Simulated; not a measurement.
# What PBE and r²SCAN cost for VOBr2

The system is a crystal of composition VOBr2. A run at the r²SCAN level (8 atoms, 8×2×8 k mesh) took 98 s, on 1 thread of an Intel Xeon 6975P-C (Granite Rapids). Every run below took under five minutes.

Cell: 8 atoms, space group Pmmn, edges of 3.654, 14.543 and 3.812 Å, angles of 90°, 25.32 Å³ per atom. Single points with populations, run with an electronic-structure code. Settings: an 8×2×8 k mesh; spin-polarised. Each one ran with 1 thread of an Intel Xeon 6975P-C (Granite Rapids).
- PBE (plane waves to 420 eV with PAW; started from an earlier run; also analysis of states): 31 s; gap 0.82 eV, net moment 2.00 μB
- r²SCAN (plane waves to 500 eV with PAW; also forces and stress): 98 s; gap 1.43 eV, pressure −1.4 GPa, largest force 0.379 eV/Å, net moment 2.00 μB

No ratio is drawn from the two times, since the runs differ in settings.

The r²SCAN run was launched with `dft run input.yaml --threads 1 --pin off --max-ram 2560MiB --backend cpu --events-out ev --progress --plain --runs-dir out`.

Each time is the wall time of a single run on a shared host, where other jobs can slow it. The times of the program are those of a development build of December 2026. With spin, its times can include a search for a lower state. Gaps are read on the k mesh, which can miss the band edges. Some runs may not have reached the lowest state. The results hold for the settings shown, and need not be converged.
